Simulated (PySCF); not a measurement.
# How long does MP2 take for Si2N2H6F?

Si2N2H6F (SMILES N[Si-](F)N[SiH3]) has 11 atoms, and is taken here with a charge of −1 and with spin multiplicity 1. A run at the MP2/6-311+G** level (162 basis functions) needed 3.6 min in PySCF, on 1 thread of an Intel Xeon at 2.5 GHz (Skylake/Cascade Lake). Every run below took under five minutes.

Neighbour distances: Si–F 1.72 Å, Si–N 1.68 to 1.85 Å, Si–H 1.48 to 1.49 Å, N–H 1.01 to 1.02 Å. Single points with forces, computed with PySCF 2.14.0. Hardware for each run: 1 thread of an Intel Xeon at 2.5 GHz (Skylake/Cascade Lake).

| Method | Basis | Energy (hartree) | Correlation energy (hartree) | HOMO–LUMO gap (eV) | Wall time | Notes |
| --- | --- | --- | --- | --- | --- | --- |
| BP86 | 6-31+G* (110 functions) | −792.09621 | – | 2.52 | 2.1 min |  |
| HF | def2-SVP (108 functions) | −789.44678 | – | 10.52 | 26 s |  |
| B3LYP | 6-31G* (95 functions) | −792.05324 | – | 4.53 | 85 s | Cartesian functions |
| PBE0 | def2-SVP (108 functions) | −791.24361 | – | 5.11 | 1.7 min |  |
| MP2 | 6-31G** (108 functions) | −790.46971 | −0.70386 | – | 85 s | 13 frozen orbitals |
| MP2 | 6-311+G** (162 functions) | −790.67541 | −0.78838 | – | 3.6 min | 13 frozen orbitals |

On like hardware and at like settings, PBE0/def2-SVP took about 3.9 times as long as HF/def2-SVP. No ratio to HF/def2-SVP is drawn for B3LYP/6-31G*, MP2/6-31G** or MP2/6-311+G**, since the runs differ in settings. The highest filled level lies above zero in at least one run, where the extra charge is then held only by the finite basis.

The MP2/6-311+G** run was launched with `OMP_NUM_THREADS=1 python calc.py`.

Times are wall-clock times, each measured once on a shared host, where other jobs can slow it. Results belong to these settings; their convergence is not shown here.
